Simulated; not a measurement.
# The cost of calculations on Hf2H3O4Cl3

Hf2H3O4Cl3 has 12 atoms, and is taken here as neutral and with spin multiplicity 1. A run at the CCSD(T)/def2-SVP level (170 basis functions) finished in 3.0 min, on 8 threads of an Intel Xeon at 2.5 GHz (Skylake/Cascade Lake). Every run below took under five minutes.

Neighbour distances: Hf–Hf 3.89 Å, Hf–Cl 2.35 Å, Hf–O 1.89 to 2.00 Å, O–H 0.95 Å. Single points, computed with an electronic-structure code. Settings: core potential. Each one ran with 8 threads of an Intel Xeon at 2.5 GHz (Skylake/Cascade Lake).

| Method | Basis | Energy (hartree) | Dipole (D) | Wall time | Notes |
| --- | --- | --- | --- | --- | --- |
| LDA | def2-TZVPP | −1773.32311 | 5.11 | 22 s | also forces |
| PBE-D4 | def2-TZVPP | −1779.31865 | 5.07 | 24 s | also forces |
| B97M-V | def2-TZVPP | −1779.71582 | 5.02 | 33 s | also forces |
| r²SCAN-D4 | def2-TZVPP | −1779.96910 | 5.09 | 28 s | also forces |
| B3LYP-D4 | def2-TZVPP | −1780.24427 | 5.00 | 25 s | also forces |
| PBE0-D4 | def2-TZVPP | −1779.35270 | 5.02 | 26 s | also forces |
| ωB97M-V | def2-TZVPP | −1779.84501 | 5.00 | 45 s | also forces |
| B2PLYP | def2-TZVPP | −1779.37324 | – | 29 s |  |
| MP2 | def2-TZVPP | −1777.63658 | – | 24 s |  |
| CCSD(T) | def2-SVP (170 functions) | −1776.25759 | – | 3.0 min |  |

At the same numerical settings on the same kind of machine, ωB97M-V/def2-TZVPP took about 1.4 times as long as B97M-V/def2-TZVPP. No ratio to B97M-V/def2-TZVPP is drawn for B2PLYP/def2-TZVPP, MP2/def2-TZVPP or CCSD(T)/def2-SVP, since the runs differ in settings.

The CCSD(T)/def2-SVP run was launched with `dft run input.yaml --threads 8 --pin off --max-ram 18432MiB --backend cpu --events-out ev --progress --plain --runs-dir out`.

Times are wall-clock times, each measured once on a host shared with other jobs, which makes it rough. The times of the program are those of a development build of December 2026. Unless noted, its times include a search for a lower state from other starts. Results belong to these settings; their convergence is not shown here.
